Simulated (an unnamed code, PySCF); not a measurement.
Timings for C2H9B2P: SVWN5 and more

C2H9B2P (SMILES CBB(C)P) has 14 atoms, and is taken here as neutral and with spin multiplicity 1.

Neighbour distances include: B–P 1.91 Å, B–C 1.58 Å, B–B 1.63 Å, P–H 1.39 Å. Single points with forces, run with PySCF 2.14.0. Each run used 1 thread of an AMD EPYC (Zen 3).

Method  Basis                      Energy (hartree)  HOMO–LUMO gap (eV)  Dipole (D)  Wall time
SVWN5   def2-TZVP (215 functions)  −470.08980        3.63                1.14        12 min
r²SCAN  6-311+G** (172 functions)  −472.58004        4.30                1.24        6.5 min
HF      def2-SVP (119 functions)   −470.86209        12.04               1.36        45 s
B3LYP   pcseg-1 (119 functions)    −472.65333        5.46                1.22        2.6 min
PBE0    def2-SVP (119 functions)   −472.14857        5.86                1.28        2.1 min

On like hardware and at like settings, PBE0/def2-SVP took about 2.8 times as long as HF/def2-SVP. No ratio to HF/def2-SVP is drawn for B3LYP/pcseg-1, since the runs differ in settings.

Another geometry was used too. Neighbour distances include: B–P 1.92 Å, B–C 1.57 to 1.58 Å, B–B 1.67 Å, P–H 1.42 to 1.43 Å. Single points, run with the unnamed code. Each run used 2 threads of an Intel Xeon 6975P-C (Granite Rapids).

Method   Basis                       Energy (hartree)  Correlation energy (hartree)  Notes
MP2      def2-TZVPP (292 functions)  −471.83058        −0.70791                      9 frozen orbitals
CCSD(T)  def2-SVP (119 functions)    −471.53774        −0.67171                      9 frozen orbitals

The CCSD(T)/def2-SVP run was launched with:
    dft run input.yaml --threads 2 --pin off --max-ram 4350MiB --events-out events.jsonl --progress --plain --runs-dir runs

Times are wall-clock times, each measured once on a shared host, where other jobs can slow it. Results belong to these settings; their convergence is not shown here.
